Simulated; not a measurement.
Timings for C4H7BO2S: r²SCAN and PBE0

C4H7BO2S (SMILES OB(O)C1=CSCC1) has 15 atoms, and is taken here as neutral and with spin multiplicity 3, which need not be its ground state. A run at the PBE0/def2-SVPD level (229 basis functions) took 9.3 s, on 4 threads of an Arm Neoverse V1. Every run below took under ten seconds.

Neighbour distances include: C–S 1.75 to 1.83 Å, B–O 1.37 Å, C–C 1.35 to 1.53 Å, B–C 1.55 Å. Single point, computed with an electronic-structure code. Settings: def2-SVPD (229 functions); unrestricted. PBE0 took 9.3 s on 4 threads of an Arm Neoverse V1. Result: energy −729.26561 hartree.

Another geometry was used too. Neighbour distances include: C–S 1.74 to 1.83 Å, B–O 1.36 Å, C–C 1.34 to 1.53 Å, B–C 1.56 Å. Single point, run with an electronic-structure code. Settings: def2-SVP (151 functions); unrestricted; no search from other starts. r²SCAN-D4 took 4.5 s on 4 threads of an Arm Neoverse V1. Result: energy −729.53802 hartree.

The PBE0/def2-SVPD run was launched with:
    dft run input.yaml --threads 4 --pin off --max-ram 7830MiB --events-out events.jsonl --progress --plain --runs-dir runs

Times are wall-clock times, each measured once on a host shared with other jobs, which makes it rough. The program was a development build of December 2026, and later builds may differ in speed. Unless noted, its times include a search for a lower state from other starts. The results hold for the settings shown, and need not be converged.
